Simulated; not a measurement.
# How long does r²SCAN take for ZrH4?

The system is a crystal of composition ZrH4. A run at the r²SCAN level (5 atoms, 12×12×12 k mesh) finished in 3.9 s, on 1 thread of an AMD EPYC 9R45 (Zen 5).

Cell: 5 atoms, space group I4/m, edges of 3.665 Å, angles of 100.4°, 100.4° and 129.7°, 6.86 Å³ per atom. Single points with forces and stress, run with an electronic-structure code. Settings: a 12×12×12 k mesh; no spin polarisation. Each one ran with 1 thread of an AMD EPYC 9R45 (Zen 5).

| Method | Basis | Gap (eV) | Pressure (GPa) | Largest force (eV/Å) | Wall time | Notes |
| --- | --- | --- | --- | --- | --- | --- |
| PBE | PAW, 420 eV | none | 0.0 | 0.000 | 20 s | also bands on a path, DOS, Bader charges, populations and fields on a grid |
| r²SCAN | PAW, 500 eV | none | −0.8 | 0.058 | 3.9 s |  |

No cost ratio is given, since the runs differ in settings.

The r²SCAN run was launched with `dft run input.yaml --threads 1 --pin off --max-ram 2560MiB --backend cpu --events-out ev --progress --plain --runs-dir out`.

Times are wall-clock times, each measured once on a host shared with other jobs, which makes it rough. The times of the program are those of a development build of December 2026. Results belong to these settings; their convergence is not shown here.
